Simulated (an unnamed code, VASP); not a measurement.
# RbCoF3: results and run times by method

The system is a crystal of composition RbCoF3. A run at the r²SCAN level (5 atoms, 5×4×4 k mesh) needed 18 s in the unnamed code, on 1 thread of an Arm Neoverse N1.

Cell: 5 atoms, space group Amm2, edges of 3.997, 4.138 and 4.138 Å, angles of 89.6°, 90° and 90°, 13.69 Å³ per atom. Single point with forces and stress, run with the unnamed code. Settings: plane waves to 500 eV with PAW; a 5×4×4 k mesh; no spin polarisation. r²SCAN took 18 s on 1 thread of an Arm Neoverse N1. Result: no gap, pressure 0.3 GPa, largest force 3.007 eV/Å.

The forces show that the atoms are well away from equilibrium.

The cell is the same as above. Single point with forces, stress, populations and fields on a grid, run with VASP 6.6.1. Settings: plane waves to 600 eV with PAW (Co, F, Rb_sv); a 5×4×4 k mesh; noncollinear spin; PBE+SOC. Result: pressure 9.7 GPa, largest force 2.778 eV/Å.

The forces show that the atoms are well away from equilibrium.

The r²SCAN run was launched with `dft run input.yaml --threads 1 --pin off --max-ram 2560MiB --backend cpu --events-out ev --progress --plain --runs-dir out`.

Each time is the wall time of a single run on a shared host, where other jobs can slow it. The times of the unnamed code are those of a development build of December 2026. The results hold for the settings shown, and need not be converged.
